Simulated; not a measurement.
# Timings for C8H23GeN3: PBE, PBE0 and more

C8H23GeN3 has 35 atoms, and is taken here as neutral and with spin multiplicity 3, which need not be its ground state. A run at the PBE0-D4/def2-SVP level (301 basis functions) needed 52 s, on 4 threads of an Arm Neoverse V1. Every run below took under a minute.

Neighbour distances include: Ge–N 1.84 to 1.85 Å, Ge–C 1.96 Å, C–N 1.44 to 1.45 Å, C–C 1.53 Å. Single points, run with an electronic-structure code. Settings: def2-SVP (301 functions); unrestricted; no search from other starts. Hardware for each run: 4 threads of an Arm Neoverse V1.

| Method | Energy (hartree) | Wall time | Notes |
| --- | --- | --- | --- |
| PBE-D4 | −2558.23140 | 25 s | started from an earlier run |
| r²SCAN-D4 | −2558.86381 | 50 s | started from an earlier run |
| PBE0-D4 | −2558.34191 | 52 s |  |

No ratio to PBE-D4 is drawn for r²SCAN-D4 or PBE0-D4, because of different settings or a start from an earlier run.

The PBE0-D4 run was launched with `dft run in.yaml --threads 4 --pin off --events-out ev --progress --plain --max-ram 6963MiB`.

Times are wall-clock times, each measured once on a shared host, where other jobs can slow it. The times of the program are those of a development build of December 2026. Results belong to these settings; their convergence is not shown here.
